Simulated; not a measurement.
# SiH3S2Cl: results and run times by method

SiH3S2Cl has 7 atoms, and is taken here with a charge of −1 and with spin multiplicity 2. A run at the PBE0/def2-mTZVPP level (123 basis functions) took 3.5 s, on 2 threads of an Intel Xeon 6975P-C (Granite Rapids).

Neighbour distances include: S–S 2.06 Å, Si–Cl 2.05 Å, Si–S 2.13 Å, S–H 1.35 Å. Single points, computed with an electronic-structure code. Settings: unrestricted. Each one ran with 2 threads of an Intel Xeon 6975P-C (Granite Rapids).
- PBE0 (def2-mTZVPP, 123 functions): 3.5 s; energy −1547.41687 hartree
- r²SCAN50-D3(BJ)-ATM (ANO-RCC-VTZP, 178 functions; also forces): 24 s; energy −1552.08496 hartree

No cost ratio is given, since the runs differ in settings.

The PBE0/def2-mTZVPP run was launched with `dft run in.yaml --threads 2 --pin off --events-out ev --progress --plain --max-ram 4352MiB`.

Each time is the wall time of a single run on a host shared with other jobs, which makes it rough. The program was a development build of December 2026, and later builds may differ in speed. Unless noted, its times include a search for a lower state from other starts. The results hold for the settings shown, and need not be converged.
